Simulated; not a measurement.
# InSi3H7 at 2 levels of theory: results, times and hardware

InSi3H7 (SMILES [SiH][In]([SiH3])[SiH3]) has 11 atoms, and is taken here as neutral and with spin multiplicity 1. A run at the r²SCAN-D4/def2-SVP level (115 basis functions) took 1.3 s, on 2 threads of an Intel Xeon 6975P-C (Granite Rapids).

Neighbour distances: In–Si 2.67 Å, Si–H 1.48 to 1.53 Å. Single points, computed with an electronic-structure code. Each run used 2 threads of an Intel Xeon 6975P-C (Granite Rapids).
- r²SCAN-D4 (def2-SVP, 115 functions; no search from other starts; core potential): 1.3 s; energy −1062.45142 hartree, HOMO–LUMO gap 1.44 eV
- HF (STO-3G, 61 functions): 0.44 s; energy −6543.71917 hartree

No ratio is drawn from the two times, since the runs differ in settings.

The r²SCAN-D4/def2-SVP run was launched with `dft run input.yaml --threads 2 --pin off --max-ram 4350MiB --events-out events.jsonl --progress --plain --runs-dir runs`.

Each time is the wall time of a single run on a host shared with other jobs, which makes it rough. The program was a development build of December 2026, and later builds may differ in speed. Unless noted, its times include a search for a lower state from other starts. The results hold for the settings shown, and need not be converged.
